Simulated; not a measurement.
# The cost of calculations on SnH3Cl2

SnH3Cl2 has 6 atoms, and is taken here as neutral and with spin multiplicity 2. A geometry optimisation at the PBE0-D4/def2-SVP level (77 basis functions) finished in 13 s, on 2 threads of an Arm Neoverse V2.

Neighbour distances at the start: Sn–Cl 2.37 Å, Sn–H 1.73 Å, Cl–H 1.33 Å. No bond of normal length joins SnH2Cl and HCl, which come within 3.61 Å. Geometry optimisation, computed with an electronic-structure code. Settings: def2-SVP (77 functions); unrestricted; core potential. PBE0-D4 took 13 s on 2 threads of an Arm Neoverse V2. Result: energy −1135.90416 hartree, dipole 3.55 D.

Neighbour distances at the start: Sn–Cl 2.40 Å, Sn–H 1.74 Å, Cl–H 1.34 Å. No bond of normal length joins SnH2Cl and HCl, which come within 2.94 Å. Geometry optimisation, run with an electronic-structure code. Settings: def2-SVP (77 functions); unrestricted; core potential. B3LYP-D4 took 30 s on 2 threads of an Arm Neoverse V2. Result: energy −1136.31526 hartree, dipole 3.66 D.

The PBE0-D4 run was launched with `dft run input.yaml --threads 2 --pin off --max-ram 3072MiB --backend cpu --events-out ev --progress --plain --runs-dir out`.

Times are wall-clock times, each measured once on a shared host, where other jobs can slow it. The program was a development build of December 2026, and later builds may differ in speed. Unless noted, its times include a search for a lower state from other starts. The results hold for the settings shown, and need not be converged.
